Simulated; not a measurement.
How long does CCSD(T) take for C3H6AlCl?

C3H6AlCl has 11 atoms, and is taken here as neutral and with spin multiplicity 1. A run at the CCSD(T)/def2-TZVPP level (261 basis functions) took 97 s, on 4 threads of an AMD EPYC 7B13 (Zen 3). Every run below took under five minutes.

Neighbour distances include: Al–Cl 2.11 Å, Al–C 1.99 to 2.24 Å, C–C 1.35 to 1.47 Å, Al–H 1.57 Å. Single points, computed with an electronic-structure code. Each one ran with 4 threads of an AMD EPYC 7B13 (Zen 3).

Method      Basis                       Energy (hartree)  Correlation energy (hartree)  HOMO–LUMO gap (eV)  Dipole (D)  Wall time  Notes
LDA         def2-TZVPP (261 functions)  −817.01337        –                             4.02                –           1.3 s
BLYP-D4     def2-TZVPP (261 functions)  −820.62384        –                             4.08                –           1.9 s
B97M-V      def2-TZVPP (261 functions)  −820.50321        –                             4.58                –           7.0 s
r²SCAN-D4   def2-TZVPP (261 functions)  −820.54464        –                             4.50                2.62        3.9 s      also forces
HSE06-D4    def2-TZVPP (261 functions)  −820.24399        –                             5.28                –           3.2 s
PBE0-D4     def2-TZVPP (261 functions)  −820.26555        –                             6.06                –           2.9 s
r²SCAN0-D4  def2-TZVPP (261 functions)  −820.52641        –                             6.31                –           4.4 s
PBE-QIDH    def2-TZVPP (261 functions)  −820.06942        –                             –                   –           4.9 s      13 frozen orbitals
MP2         def2-QZVPP (491 functions)  −819.47777        −0.82645                      –                   –           21 s       13 frozen orbitals
RPA@PBE     def2-TZVPP (261 functions)  −819.86927        −1.29675                      –                   –           4.7 s      13 frozen orbitals
CCSD(T)     def2-TZVPP (261 functions)  −819.48203        −0.85577                      –                   –           97 s       13 frozen orbitals

With matching settings and hardware, PBE-QIDH/def2-TZVPP took about 3.8 times as long as LDA/def2-TZVPP, RPA@PBE/def2-TZVPP about 3.6 times and CCSD(T)/def2-TZVPP about 74 times. No ratio to LDA/def2-TZVPP is drawn for r²SCAN-D4/def2-TZVPP or MP2/def2-QZVPP, since the runs differ in settings.

The CCSD(T)/def2-TZVPP run was launched with:
    dft run in.yaml --threads 4 --pin off --events-out ev --progress --plain --max-ram 10444MiB

Times are wall-clock times, each measured once on a host shared with other jobs, which makes it rough. The program was a development build of December 2026, and later builds may differ in speed. Unless noted, its times include a search for a lower state from other starts. The results hold for the settings shown, and need not be converged.
